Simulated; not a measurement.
# How long does r²SCAN take for Al2H2Br2F2?

Al2H2Br2F2 has 8 atoms, and is taken here as neutral and with spin multiplicity 1. A run at the r²SCAN-D4/def2-SVP level (138 basis functions) finished in 3.3 s, on 2 threads of an Arm Neoverse V1. Every run below took under ten seconds.

Neighbour distances include: Al–Br 2.27 Å, Al–Al 2.50 Å, Al–F 1.64 to 1.66 Å, Br–H 1.40 Å. No bond of normal length joins Al2HBrF2 and HBr, which come within 2.73 Å. Single points, run with an electronic-structure code. Each run used 2 threads of an Arm Neoverse V1.
- r²SCAN-D4 (def2-SVP, 138 functions; no search from other starts): 3.3 s; energy −5833.17650 hartree, HOMO–LUMO gap 3.66 eV
- HF (STO-3G, 66 functions): 0.48 s; energy −5764.73786 hartree

No cost ratio is given, since the runs differ in settings.

The r²SCAN-D4/def2-SVP run was launched with `dft run input.yaml --threads 2 --pin off --max-ram 6090MiB --events-out events.jsonl --progress --plain --runs-dir runs`.

Times are wall-clock times, each measured once on a shared host, where other jobs can slow it. The program was a development build of December 2026, and later builds may differ in speed. Unless noted, its times include a search for a lower state from other starts. The results hold for the settings shown, and need not be converged.
